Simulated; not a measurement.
How long does PBE0 take for C27H17F3OS3?

C27H17F3OS3 has 51 atoms, and is taken here with a charge of −1 and with spin multiplicity 2. A run at the PBE0-D4/def2-SVP level (573 basis functions) finished in 16 s, on one NVIDIA H100 GPU and 2 threads of an AMD EPYC 7R13 (Zen 3). Every run below took under a minute.

Neighbour distances include: C–S 1.75 Å, C–F 1.32 to 1.36 Å, C–O 1.36 to 1.42 Å, C–C 1.36 to 1.46 Å. Single points, computed with an electronic-structure code. Settings: def2-SVP (573 functions); unrestricted; density fitting. Each one ran with one NVIDIA H100 GPU and 2 threads of an AMD EPYC 7R13 (Zen 3).

Method   Energy (hartree)  Wall time  Notes
PBE-D4   −2604.97762       15 s       no search from other starts; started from an earlier run
LC-ωPBE  −2605.69661       25 s
PBE0-D4  −2605.12686       16 s       no search from other starts

No ratio to PBE-D4 is drawn for LC-ωPBE or PBE0-D4, since the runs differ in settings. The highest filled level lies above zero in at least one run, where the extra charge is then held only by the finite basis. ⟨S²⟩ of the unrestricted determinant reaches 0.96, against 0.75 for a pure spin state. A busy host probably lengthened the runs of PBE-D4 and PBE0-D4.

The PBE0-D4 run was launched with:
    dft run in.yaml --threads 2 --pin off --events-out ev --progress --plain --max-ram 32768MiB --backend cuda --devices 0, --max-vram 18GiB

Each time is the wall time of a single run on a shared host, where other jobs can slow it. Other jobs may have used the GPU too. The times of the program are those of a development build of December 2026. Unless noted, its times include a search for a lower state from other starts. The results hold for the settings shown, and need not be converged.
